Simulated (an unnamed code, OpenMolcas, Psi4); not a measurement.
# How long does BCCD(T) take for CClFInN?

CClFInN (SMILES N#[C][In]([F])[Cl]) has 5 atoms, and is taken here as neutral and with spin multiplicity 3, which need not be its ground state. A run at the BCCD(T)/def2-SVP level (86 basis functions) finished in 10 min in the unnamed code, on 1 thread of an Arm Neoverse N1.

Neighbour distances: In–Cl 2.28 Å, In–F 1.92 Å, In–C 2.08 Å, C–N 1.15 Å. Single points, run with the unnamed code. Settings: def2-SVP (86 functions); unrestricted; core potential. Hardware for each run: 1 thread of an Arm Neoverse N1.

| Method | Energy (hartree) | Correlation energy (hartree) | Wall time | Notes |
| --- | --- | --- | --- | --- |
| PBE | −842.21286 | – | 1.8 min |  |
| SVWN5 | −839.38904 | – | 35 s |  |
| r²SCAN | −842.53808 | – | 3.1 min |  |
| HF | −840.05184 | – | 82 s |  |
| B3LYP | −842.66093 | – | 2.3 min |  |
| HSE06 | −842.20550 | – | 2.2 min |  |
| PBE0 | −842.21683 | – | 81 s |  |
| B2PLYP | −841.99290 | – | 1.8 min | 12 frozen orbitals |
| MP2 | −840.65619 | −0.60435 | 84 s | 12 frozen orbitals |
| RPA@PBE | −841.00297 | −1.11393 | 2.5 min | 12 frozen orbitals |
| BCCD(T) | −840.71554 | −0.66370 | 10 min | 12 frozen orbitals |

No ratio to PBE is drawn for the higher levels, because of different settings or searches for a lower state. MP2 gives 91 % of the correlation energy of BCCD(T).

The geometry is the same as above. Single points, computed with Psi4 1.11. Settings: def2-SVP (86 functions); unrestricted; core potential.

| Method | Energy (hartree) | Correlation energy (hartree) | Dipole (D) | Notes |
| --- | --- | --- | --- | --- |
| PBE | −842.21286 | – | 1.76 | also forces |
| r²SCAN | −842.53821 | – | 2.04 | also forces |
| HF | −840.01717 | – | 4.18 |  |
| HSE06 | −842.25808 | – | 3.57 | also forces |
| DSD-PBEP86 | −841.40098 | – | – | 12 frozen orbitals; density fitting for correlation |
| MP2 | −840.63662 | −0.61945 | – | 12 frozen orbitals |
| MP3 | −840.65695 | −0.63978 | – | 12 frozen orbitals |
| CCSD | −840.67849 | −0.66131 | – | 12 frozen orbitals |

MP2 gives 94 % of the correlation energy of CCSD. The T1 diagnostic reaches 0.049, so coupled cluster is less dependable here than usual.

The geometry is the same as above. Single points, run with OpenMolcas 26.06. Settings: def2-SVP (86 functions); unrestricted; core potential. Each run used 1 thread of an Intel Xeon 6975P-C (Granite Rapids).

| Method | Energy (hartree) | Dipole (D) |
| --- | --- | --- |
| PBE | −842.21285 | 1.76 |
| r²SCAN | −842.53802 | 2.03 |
| HF | −840.01771 | 7.03 |
| PBE0 | −842.22174 | 3.78 |

The BCCD(T) run was launched with `dft run run.yaml --threads 1 --pin off --max-ram 3480MiB --events-out events.jsonl --progress --plain --runs-dir runs`.

Times are wall-clock times, each measured once on a host shared with other jobs, which makes it rough. The times of the unnamed code are those of a development build of December 2026. Unless noted, its times include a search for a lower state from other starts. The results hold for the settings shown, and need not be converged.
